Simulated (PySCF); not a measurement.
# How long does PBE0 take for C3H9NO2Si?

C3H9NO2Si (SMILES NC[SiH]1OCCO1) has 16 atoms, and is taken here as neutral and with spin multiplicity 1. An NMR calculation at the PBE0/pcSseg-1 level (171 basis functions) needed 11 s in PySCF, on 1 thread of an AMD EPYC 9B45 (Zen 5). Every run below took under a minute.

Neighbour distances include: Si–O 1.68 Å, Si–C 1.87 Å, C–O 1.41 to 1.42 Å, C–N 1.45 Å. NMR calculations, run with PySCF 2.14.0 (with in-house routines). Settings: pcSseg-1 (171 functions); density fitting. Hardware for each run: 1 thread of an AMD EPYC 9B45 (Zen 5).

| Method | Mean C shielding (ppm) | Mean H shielding (ppm) | HOMO–LUMO gap (eV) | Wall time | Notes |
| --- | --- | --- | --- | --- | --- |
| B97-2 | 127.9 | 28.51 | 7.52 | 11 s |  |
| PBE0 | 128.4 | 28.30 | 7.77 | 11 s | continuum solvent, benzene |

No ratio is drawn from the two times, since the runs differ in settings.

Times are wall-clock times, each measured once on a shared host, where other jobs can slow it. The results hold for the settings shown, and need not be converged.
